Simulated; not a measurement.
# How long does CCSD(T) take for CHGaSi?

CHGaSi (SMILES [SiH-]=[C][Ga]) has 4 atoms, and is taken here with a charge of −1 and with spin multiplicity 2. A run at the CCSD(T)/def2-SVPD level (90 basis functions) needed 57 s, on 1 thread of an Intel Xeon at 2.5 GHz (Skylake/Cascade Lake). Every run below took under five minutes.

Neighbour distances: Ga–C 1.91 Å, Si–C 1.74 Å, Si–H 1.56 Å. Single points, run with an electronic-structure code. Settings: unrestricted. Hardware for each run: 1 thread of an Intel Xeon at 2.5 GHz (Skylake/Cascade Lake).

| Method | Basis | Energy (hartree) | Correlation energy (hartree) | Wall time | Notes |
| --- | --- | --- | --- | --- | --- |
| MP2 | def2-TZVPPD (156 functions) | −2251.01511 | −0.45543 | 71 s | 15 frozen orbitals |
| CCSD(T) | def2-SVPD (90 functions) | −2250.62897 | −0.46065 | 57 s | 15 frozen orbitals |

No cost ratio is given, since the runs differ in settings.

The CCSD(T)/def2-SVPD run was launched with `dft run input.yaml --threads 1 --pin off --max-ram 2610MiB --events-out events.jsonl --progress --plain --runs-dir runs`.

Times are wall-clock times, each measured once on a shared host, where other jobs can slow it. The program was a development build of December 2026, and later builds may differ in speed. Unless noted, its times include a search for a lower state from other starts. Results belong to these settings; their convergence is not shown here.
